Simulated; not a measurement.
# CH6KSi at 6 levels of theory: results, times and hardware

CH6KSi has 9 atoms, and is taken here with a charge of +1 and with spin multiplicity 1. A run at the CCSD(T)/def2-TZVPPD level (223 basis functions) took 43 s, on 4 threads of an Arm Neoverse V2. Every run below took under a minute.

Neighbour distances include: K–Si 3.82 Å, Si–C 1.86 Å, K–H 2.67 Å, Si–H 1.49 to 1.51 Å. Single points, run with an electronic-structure code. Settings: def2-TZVPPD (223 functions). Each one ran with 4 threads of an Arm Neoverse V2.

| Method | Energy (hartree) | Correlation energy (hartree) | HOMO–LUMO gap (eV) | Wall time | Notes |
| --- | --- | --- | --- | --- | --- |
| PBE-D4 | −930.55406 | – | – | 1.8 s |  |
| r²SCAN-D4 | −930.90124 | – | – | 3.7 s |  |
| B3LYP-D4 | −931.04155 | – | – | 2.5 s |  |
| PBE0-D4 | −930.64609 | – | 7.68 | 2.3 s |  |
| ωB97M-V | −930.90405 | – | – | 8.5 s |  |
| CCSD(T) | −929.87364 | −0.53646 | – | 43 s | 11 frozen orbitals |

On like hardware and at like settings, r²SCAN-D4 took about 2.1 times as long as PBE-D4, ωB97M-V about 4.8 times and CCSD(T) about 24 times.

The CCSD(T) run was launched with `dft run in.yaml --threads 4 --pin off --events-out ev --progress --plain --max-ram 9574MiB`.

Each time is the wall time of a single run on a shared host, where other jobs can slow it. The program was a development build of December 2026, and later builds may differ in speed. Unless noted, its times include a search for a lower state from other starts. Results belong to these settings; their convergence is not shown here.
